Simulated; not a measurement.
# Timings for SrZrN2: PBE, G₀W₀@PBE and more

The system is a crystal of composition SrZrN2. A run at the G₀W₀@PBE level (4 atoms, 6×6×2 k mesh) finished in 20 min, on 2 threads of an Arm Neoverse V2.

Cell: 4 atoms, space group P3m1, edges of 3.928, 3.928 and 6.483 Å, angles of 90°, 90° and 120°, 21.66 Å³ per atom. Single points with forces, stress and bands on a path, computed with an electronic-structure code. Settings: no spin polarisation. Hardware for each run: 4 threads of an Arm Neoverse V1.
- PBE (plane waves to 420 eV with PAW; 12×12×4 mesh): 4.7 s; gap 1.54 eV, pressure −7.4 GPa, largest force 0.214 eV/Å
- r²SCAN (plane waves to 500 eV with PAW; 12×12×4 mesh): 10 s; gap 1.86 eV, pressure −8.6 GPa, largest force 0.004 eV/Å
- HSE06 (plane waves to 420 eV with PAW; 6×6×4 mesh): 80 s; gap 2.36 eV, pressure −9.6 GPa, largest force 0.419 eV/Å

No ratio to PBE is drawn for r²SCAN or HSE06, since the runs differ in settings.

Another cell: 4 atoms, space group P3m1, edges of 3.735, 3.735 and 6.164 Å, angles of 90°, 90° and 120°, 18.62 Å³ per atom. Single points, computed with an electronic-structure code. Settings: plane waves to 420 eV with PAW; a 6×6×2 k mesh; no spin polarisation. Each one ran with 2 threads of an Arm Neoverse V2.
- G₀W₀@HSE06 (280 empty bands; screening to 140 eV; contour deformation): 6.1 min; gap 2.83 eV
- G₀W₀@LDA (280 empty bands; screening to 140 eV; contour deformation): 4.4 min; gap 2.46 eV
- G₀W₀@PBE (514 empty bands; screening to 210 eV; contour deformation): 20 min; gap 2.49 eV

The 2.83 eV of G₀W₀@HSE06 is a quasiparticle gap; its starting point has 2.79 eV.

The G₀W₀@PBE run was launched with `dft run input.yaml --threads 2 --pin off --max-ram 3686MiB --backend cpu --events-out ev --progress --plain --runs-dir out`.

Times are wall-clock times, each measured once on a host shared with other jobs, which makes it rough. The program was a development build of December 2026, and later builds may differ in speed. Gaps are read on the k mesh, which can miss the band edges. The results hold for the settings shown, and need not be converged.
